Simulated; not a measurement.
# The cost of calculations on CH5BCaGe

CH5BCaGe has 9 atoms, and is taken here as neutral and with spin multiplicity 1. A run at the r²SCAN-D4/def2-SVP level (109 basis functions) finished in 3.6 s, on 2 threads of an Intel Xeon at 2.7 GHz. Every run below took under ten seconds.

Neighbour distances include: Ca–Ge 2.73 Å, B–Ge 2.05 Å, Ca–C 2.43 Å, Ca–B 2.40 Å. Single points, computed with an electronic-structure code. Hardware for each run: 2 threads of an Intel Xeon at 2.7 GHz.
- r²SCAN-D4 (def2-SVP, 109 functions; no search from other starts): 3.6 s; energy −2819.95180 hartree
- HF (STO-3G, 46 functions): 0.30 s; energy −2786.18329 hartree

No ratio is drawn from the two times, since the runs differ in settings.

The r²SCAN-D4/def2-SVP run was launched with `dft run input.yaml --threads 2 --pin off --max-ram 4350MiB --events-out events.jsonl --progress --plain --runs-dir runs`.

Each time is the wall time of a single run on a host shared with other jobs, which makes it rough. The times of the program are those of a development build of December 2026. Unless noted, its times include a search for a lower state from other starts. The results hold for the settings shown, and need not be converged.
